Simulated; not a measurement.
# How long does r²SCAN take for SiN3H3F?

SiN3H3F (SMILES [NH]N[Si](=N)F) has 8 atoms, and is taken here as neutral and with spin multiplicity 2. A run at the r²SCAN-D4/def2-SVP level (89 basis functions) finished in 1.4 s, on 2 threads of an Intel Xeon 6975P-C (Granite Rapids).

Neighbour distances: Si–F 1.59 Å, Si–N 1.61 to 1.73 Å, N–N 1.32 Å, N–H 1.01 to 1.02 Å. Single points, computed with an electronic-structure code. Settings: unrestricted. Hardware for each run: 2 threads of an Intel Xeon 6975P-C (Granite Rapids).
- r²SCAN-D4 (def2-SVP, 89 functions; no search from other starts): 1.4 s; energy −554.91965 hartree
- HF (STO-3G, 32 functions): 0.30 s; energy −546.49579 hartree

No cost ratio is given, since the runs differ in settings. ⟨S²⟩ of the unrestricted determinant reaches 0.98, against 0.75 for a pure spin state.

The r²SCAN-D4/def2-SVP run was launched with `dft run input.yaml --threads 2 --pin off --max-ram 4350MiB --events-out events.jsonl --progress --plain --runs-dir runs`.

Each time is the wall time of a single run on a shared host, where other jobs can slow it. The times of the program are those of a development build of December 2026. Unless noted, its times include a search for a lower state from other starts. The results hold for the settings shown, and need not be converged.
